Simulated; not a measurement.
Timings for C5H2MnN5O: PBE, B3LYP and more

C5H2MnN5O has 14 atoms, and is taken here as neutral and with spin multiplicity 3, which need not be its ground state. A run at the B3LYP-D4/def2-TZVP level (398 basis functions) finished in 7.5 s, on one NVIDIA H100 GPU and 2 threads of an AMD EPYC 7R13 (Zen 3), building on an earlier run. Every run below took under a minute.

Neighbour distances: Mn–O 2.15 Å, Mn–C 1.90 to 2.00 Å, C–N 1.18 Å, O–H 0.98 Å. Single points, run with an electronic-structure code. Settings: def2-TZVP (398 functions); unrestricted; no search from other starts; started from an earlier run. Each one ran with one NVIDIA H100 GPU and 2 threads of an AMD EPYC 7R13 (Zen 3).

Method     Energy (hartree)  Wall time
PBE-D4     −1690.92103       8.5 s
r²SCAN-D4  −1691.42893       9.0 s
B3LYP-D4   −1691.75091       7.5 s
ωB97M-V    −1691.45631       25 s
ωB97X-V    −1691.33874       20 s

No ratio to PBE-D4 is drawn for the higher levels, because of a start from an earlier run. ⟨S²⟩ of the unrestricted determinant reaches 3.12, against 2.00 for a pure spin state.

The B3LYP-D4 run was launched with:
    dft run in.yaml --threads 2 --pin off --events-out ev --progress --plain --max-ram 32768MiB --backend cuda --devices 0, --max-vram 18GiB

Each time is the wall time of a single run on a host shared with other jobs, which makes it rough. Other jobs may have used the GPU too. The times of the program are those of a development build of December 2026. Results belong to these settings; their convergence is not shown here.
